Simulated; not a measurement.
# C4H7ClO: results and run times by method

C4H7ClO (SMILES CC1(Cl)COC1) has 13 atoms, and is taken here as neutral and with spin multiplicity 1. A run at the CCSD(T)/def2-SVP level (123 basis functions) finished in 9.3 s, on 2 threads of an AMD EPYC 9R45 (Zen 5). Every run below took under ten seconds.

Neighbour distances: C–Cl 1.81 Å, C–O 1.44 Å, C–C 1.52 to 1.54 Å, C–H 1.11 Å. Single points, run with an electronic-structure code. Each run used 2 threads of an AMD EPYC 9R45 (Zen 5).

| Method | Basis | Energy (hartree) | Correlation energy (hartree) | Wall time | Notes |
| --- | --- | --- | --- | --- | --- |
| MP2 | def2-TZVPP (295 functions) | −691.06907 | −1.10312 | 5.1 s | 10 frozen orbitals |
| CCSD(T) | def2-SVP (123 functions) | −690.50643 | −0.96203 | 9.3 s | 10 frozen orbitals |

No cost ratio is given, since the runs differ in settings.

Another geometry was used too. Neighbour distances: C–Cl 1.78 Å, C–O 1.43 Å, C–C 1.51 to 1.53 Å, C–H 1.09 Å. Single point, run with an electronic-structure code. Settings: def2-SVP (123 functions); no search from other starts. r²SCAN-D4 took 1.1 s on 2 threads of an AMD EPYC 9R45 (Zen 5). Result: energy −691.54237 hartree, HOMO–LUMO gap 6.38 eV.

The CCSD(T)/def2-SVP run was launched with `dft run input.yaml --threads 2 --pin off --max-ram 5220MiB --events-out events.jsonl --progress --plain --runs-dir runs`.

Times are wall-clock times, each measured once on a host shared with other jobs, which makes it rough. The program was a development build of December 2026, and later builds may differ in speed. Unless noted, its times include a search for a lower state from other starts. The results hold for the settings shown, and need not be converged.
